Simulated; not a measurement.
# CH4KNS: results and run times by method

CH4KNS (SMILES CN[S][K]) has 8 atoms, and is taken here as neutral and with spin multiplicity 1. A run at the r²SCAN-D4/def2-SVP level (90 basis functions) took 1.9 s, on 2 threads of an Arm Neoverse V1. Every run below took under ten seconds.

Neighbour distances include: K–S 2.88 Å, N–S 1.75 Å, C–N 1.45 Å, N–H 1.02 Å. Single points, run with an electronic-structure code. Hardware for each run: 2 threads of an Arm Neoverse V1.

| Method | Basis | Energy (hartree) | Wall time | Notes |
| --- | --- | --- | --- | --- |
| r²SCAN-D4 | def2-SVP (90 functions) | −1092.98804 | 1.9 s | no search from other starts |
| HF | STO-3G (36 functions) | −1079.71657 | 0.16 s |  |

No ratio is drawn from the two times, since the runs differ in settings.

The r²SCAN-D4/def2-SVP run was launched with `dft run input.yaml --threads 2 --pin off --max-ram 4350MiB --events-out events.jsonl --progress --plain --runs-dir runs`.

Each time is the wall time of a single run on a host shared with other jobs, which makes it rough. The program was a development build of December 2026, and later builds may differ in speed. Unless noted, its times include a search for a lower state from other starts. Results belong to these settings; their convergence is not shown here.
